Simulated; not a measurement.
# The cost of calculations on SnH2

SnH2 has 3 atoms, and is taken here with a charge of +1 and with spin multiplicity 2. A run at the full CI/def2-TZVPP level (78 basis functions) took 1.9 min, on one NVIDIA H100 GPU and 2 threads of an AMD EPYC 7R13 (Zen 3). Every run below took under five minutes.

Neighbour distances: Sn–H 1.66 Å. The geometry need not be a minimum. Single points, run with an electronic-structure code. Settings: core potential.

| Method | Basis | Energy (hartree) | Correlation energy (hartree) | Wall time | Hardware | Notes |
| --- | --- | --- | --- | --- | --- | --- |
| PBE | def2-TZVP (62 functions) | −215.09968 | – | 3.0 s | 1 thread, Intel Xeon Platinum 8488C (Sapphire Rapids) | unrestricted |
| revPBE | def2-TZVP (62 functions) | −215.15957 | – | 2.8 s | 1 thread, Intel Xeon Platinum 8488C (Sapphire Rapids) | unrestricted |
| r²SCAN | def2-TZVP (62 functions) | −215.18507 | – | 5.5 s | 1 thread, Intel Xeon Platinum 8488C (Sapphire Rapids) | unrestricted |
| HF | def2-TZVP (62 functions) | −214.15836 | – | 0.51 s | 1 thread, Intel Xeon Platinum 8488C (Sapphire Rapids) | unrestricted |
| B3LYP | def2-TZVP (62 functions) | −215.18207 | – | 2.7 s | 1 thread, Intel Xeon Platinum 8488C (Sapphire Rapids) | unrestricted |
| PBE0 | def2-TZVP (62 functions) | −215.11003 | – | 1.6 s | 1 thread, Intel Xeon Platinum 8488C (Sapphire Rapids) | unrestricted |
| ωB97M-V | def2-TZVP (62 functions) | −215.04945 | – | 3.4 s | 1 thread, Intel Xeon Platinum 8488C (Sapphire Rapids) | unrestricted |
| B2PLYP | def2-TZVP (62 functions) | −214.82370 | – | 2.0 s | 1 thread, Intel Xeon Platinum 8488C (Sapphire Rapids) | 9 frozen orbitals; unrestricted |
| MP2 | def2-SVPD (48 functions) | −214.25542 | −0.10970 | 1.0 s | 1 thread, Intel Xeon Platinum 8488C (Sapphire Rapids) | no frozen orbitals; restricted open-shell |
| RPA@PBE | def2-TZVP (62 functions) | −214.30608 | −0.16704 | 4.8 s | 1 thread, Intel Xeon Platinum 8488C (Sapphire Rapids) | 9 frozen orbitals; unrestricted |
| MRCISD+Q(3,3) | def2-TZVP (62 functions) | −214.24604 | – | 3.0 s | 1 thread, Arm Neoverse V1 | frozen core; restricted open-shell |
| CCSD(T) | def2-TZVP (62 functions) | −214.24541 | −0.08705 | 3.5 s | 1 thread, Intel Xeon Platinum 8488C (Sapphire Rapids) | 9 frozen orbitals; unrestricted |
| CCSDT | def2-TZVP (62 functions) | −214.24593 | −0.08757 | 18 s | 1 thread, AMD EPYC | 9 frozen orbitals; unrestricted |
| CCSDT(Q) | def2-TZVP (62 functions) | −214.24597 | −0.08761 | 18 s | 1 thread, Intel Xeon Platinum 8488C (Sapphire Rapids) | 9 frozen orbitals; unrestricted |
| full CI | def2-TZVP (62 functions) | −214.24559 | – | 75 s | 1 thread, Intel Xeon Platinum 8488C (Sapphire Rapids) | 9 frozen orbitals; restricted open-shell |
| full CI | def2-TZVPP (78 functions) | −214.24985 | – | 1.9 min | 1 × NVIDIA H100 + 2 threads, AMD EPYC 7R13 (Zen 3) | 9 frozen orbitals; restricted open-shell |

No ratio to PBE/def2-TZVP is drawn for the higher levels, because of different hardware or settings or searches for a lower state. CCSDT(Q)/def2-TZVP lies 0.56 millihartree below CCSD(T)/def2-TZVP.

The full CI/def2-TZVPP run was launched with `dft run in.yaml --threads 2 --pin off --events-out ev --progress --plain --max-ram 24576MiB --backend cuda --devices 0, --max-vram 18GiB`.

Times are wall-clock times, each measured once on a host shared with other jobs, which makes it rough. Other jobs may have used the GPU too. The program was a development build of December 2026, and later builds may differ in speed. Unless noted, its times include a search for a lower state from other starts. The results hold for the settings shown, and need not be converged.
